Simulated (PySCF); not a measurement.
C2H6Dy at 4 levels of theory: results, times and hardware

C2H6Dy has 9 atoms, and is taken here with a charge of +1 and with spin multiplicity 1. A run at the B3LYP level (91 basis functions) needed 4.8 s in PySCF, on 2 threads of an Arm Neoverse V1, building on an earlier run. Every run below took under ten seconds.

Neighbour distances: Dy–C 2.26 Å, C–H 1.11 Å. Single points with forces, run with PySCF 2.14.0. Settings: Dy lcecp-1-SVP with ECP55, C def2-SVP, H def2-SVP (91 functions); density fitting; 9 f electrons in the core, outside the multiplicity; started from an earlier run. Each one ran with 2 threads of an Arm Neoverse V1.

Method  Energy (hartree)  HOMO–LUMO gap (eV)  Wall time
PBE     −116.45702        2.65                5.3 s
B3LYP   −116.58628        4.00                4.8 s
PBE0    −116.45723        4.62                4.8 s
ωB97X   −116.53979        8.94                5.9 s

No ratio to PBE is drawn for B3LYP, PBE0 or ωB97X, because of a start from an earlier run.

The B3LYP run was launched with:
    OMP_NUM_THREADS=2 python run.py

Each time is the wall time of a single run on a host shared with other jobs, which makes it rough. The results hold for the settings shown, and need not be converged.
